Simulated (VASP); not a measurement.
What PBE and r²SCAN cost for CoP

The system is a periodic cell of composition CoP. A run at the r²SCAN level (4 atoms, 3×4×2 k mesh) finished in 5.4 min in VASP, with 1 MPI rank on an Intel Xeon (Emerald Rapids). Every run below took under ten minutes.

Cell: 4 atoms, edges of 3.358, 3.358 and 4.758 Å, angles of 90°, 13.41 Å³ per atom. Single point with forces, stress, populations and fields on a grid, run with VASP 6.6.1. Settings: plane waves to 660 eV with PAW (Co, P); a 3×4×2 k mesh; spin-polarised. r²SCAN took 5.4 min with 1 MPI rank on an Intel Xeon (Emerald Rapids). Result: no gap, pressure −14.5 GPa, largest force 0.075 eV/Å.

The time of r²SCAN includes a first step with PBE, which took 1.8 min.

Another cell: 8 atoms, edges of 5.408 Å, angles of 90°, 19.77 Å³ per atom. Single point with forces, stress and populations, computed with VASP 6.6.1. Settings: plane waves to 600 eV with PAW (Co, P); a 2×2×2 k mesh; spin-polarised; symmetry off. PBE took 8.6 min with 1 MPI rank on an AMD EPYC (Zen 3). Result: no gap, pressure −22.1 GPa, largest force 0.156 eV/Å, net moment 8.68 μB.

Each step of the r²SCAN run was launched with:
    mpirun -np 1 vasp_std > vasp.out

Times are wall-clock times, each measured once on a shared host, where other jobs can slow it. The 2×2×2 and 3×4×2 meshes are coarse, and a denser one would cost more. Results belong to these settings; their convergence is not shown here.
